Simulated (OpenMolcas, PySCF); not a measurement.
# C2H4S: BMK and ωB97X

C2H4S has 7 atoms, and is taken here with a charge of −1 and with spin multiplicity 2. A run at the ωB97X-D3(BJ)/ma-def2-TZVP level (135 basis functions) finished in 8.0 s in PySCF, on 1 thread of an Arm Neoverse V1.

Neighbour distances: C–S 1.80 Å, C–C 1.48 Å, C–H 1.08 Å. Single point with forces, run with OpenMolcas 26.06. Settings: def2-SVPD (99 functions); unrestricted; BMK. Result: energy −476.36321 hartree.

The highest filled level lies above zero in at least one run, where the extra charge is then held only by the finite basis.

Another geometry was used too. Neighbour distances: C–S 1.81 Å, C–C 1.48 Å, C–H 1.09 Å. Single point, computed with PySCF 2.14.0 (with in-house routines). Settings: ma-def2-TZVP (135 functions); unrestricted; density fitting. ωB97X-D3(BJ) took 8.0 s on 1 thread of an Arm Neoverse V1. Result: energy −476.83937 hartree.

The highest filled level lies above zero in at least one run, where the extra charge is then held only by the finite basis.

The BMK/def2-SVPD run was launched with `pymolcas job.input > job.log`.

Times are wall-clock times, each measured once on a host shared with other jobs, which makes it rough. The results hold for the settings shown, and need not be converged.
